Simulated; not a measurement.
# How long does CCSD(T) take for Si2NH6OF?

Si2NH6OF (SMILES O[SiH](F)N[SiH3]) has 11 atoms, and is taken here as neutral and with spin multiplicity 1. A run at the CCSD(T)/def2-TZVPP level (261 basis functions) needed 3.1 min, on 4 threads of an Arm Neoverse V1. Every run below took under five minutes.

Neighbour distances include: Si–F 1.60 Å, Si–O 1.63 Å, Si–N 1.71 to 1.74 Å, Si–H 1.47 to 1.49 Å. Single points, run with an electronic-structure code. Each one ran with 4 threads of an Arm Neoverse V1.

| Method | Basis | Energy (hartree) | Correlation energy (hartree) | HOMO–LUMO gap (eV) | Dipole (D) | Wall time | Notes |
| --- | --- | --- | --- | --- | --- | --- | --- |
| PBE-D4 | def2-TZVPP (261 functions) | −812.16748 | – | 5.90 | 2.17 | 2.6 s | also forces |
| r²SCAN-D4 | def2-TZVPP (261 functions) | −812.55720 | – | 6.72 | 2.22 | 5.5 s | also forces |
| B3LYP-D4 | def2-TZVPP (261 functions) | −812.77720 | – | 7.63 | 2.22 | 5.0 s | also forces |
| PBE0-D4 | def2-TZVPP (261 functions) | −812.23324 | – | 8.13 | – | 3.4 s |  |
| ωB97X-V | def2-TZVPP (261 functions) | −812.54830 | – | 12.48 | – | 8.0 s |  |
| B2PLYP | def2-TZVPP (261 functions) | −812.33445 | – | – | – | 6.0 s | 13 frozen orbitals |
| MP2 | def2-QZVPP (491 functions) | −811.48519 | −1.02339 | – | – | 23 s | 13 frozen orbitals |
| CCSD(T) | def2-TZVPP (261 functions) | −811.44530 | −1.01404 | – | – | 3.1 min | 13 frozen orbitals |

With matching settings and hardware, r²SCAN-D4/def2-TZVPP took about 2.2 times as long as PBE-D4/def2-TZVPP, and B3LYP-D4/def2-TZVPP about 2.0 times. No ratio to PBE-D4/def2-TZVPP is drawn for the other higher levels, since the runs differ in settings.

The CCSD(T)/def2-TZVPP run was launched with `dft run in.yaml --threads 4 --pin off --events-out ev --progress --plain --max-ram 10444MiB`.

Each time is the wall time of a single run on a host shared with other jobs, which makes it rough. The times of the program are those of a development build of December 2026. Unless noted, its times include a search for a lower state from other starts. The results hold for the settings shown, and need not be converged.
